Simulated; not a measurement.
CH2NS at 6 levels of theory: results, times and hardware

CH2NS has 5 atoms, and is taken here with a charge of +1 and with spin multiplicity 1. A run at the CCSD(T)/def2-TZVPP level (132 basis functions) finished in 4.8 s, on 2 threads of an Arm Neoverse V1.

Neighbour distances: N–S 1.49 Å, C–N 1.25 Å, C–H 1.09 Å. Single points, computed with an electronic-structure code. Settings: def2-TZVPP (132 functions). Hardware for each run: 2 threads of an Arm Neoverse V1.

Method     Energy (hartree)  Correlation energy (hartree)  HOMO–LUMO gap (eV)  Wall time  Notes
PBE-D4     −491.66487        –                             –                   1.9 s
r²SCAN-D4  −491.85594        –                             –                   2.2 s
B3LYP-D4   −491.95917        –                             –                   1.3 s
PBE0-D4    −491.68443        –                             3.46                1.2 s
ωB97M-V    −491.87589        –                             –                   3.9 s
CCSD(T)    −491.27071        −0.56781                      –                   4.8 s      7 frozen orbitals

With matching settings and hardware, r²SCAN-D4 took about 1.2 times as long as PBE-D4, ωB97M-V about 2.1 times and CCSD(T) about 2.6 times.

The CCSD(T) run was launched with:
    dft run in.yaml --threads 2 --pin off --events-out ev --progress --plain --max-ram 4352MiB

Each time is the wall time of a single run on a host shared with other jobs, which makes it rough. The times of the program are those of a development build of December 2026. Unless noted, its times include a search for a lower state from other starts. Results belong to these settings; their convergence is not shown here.
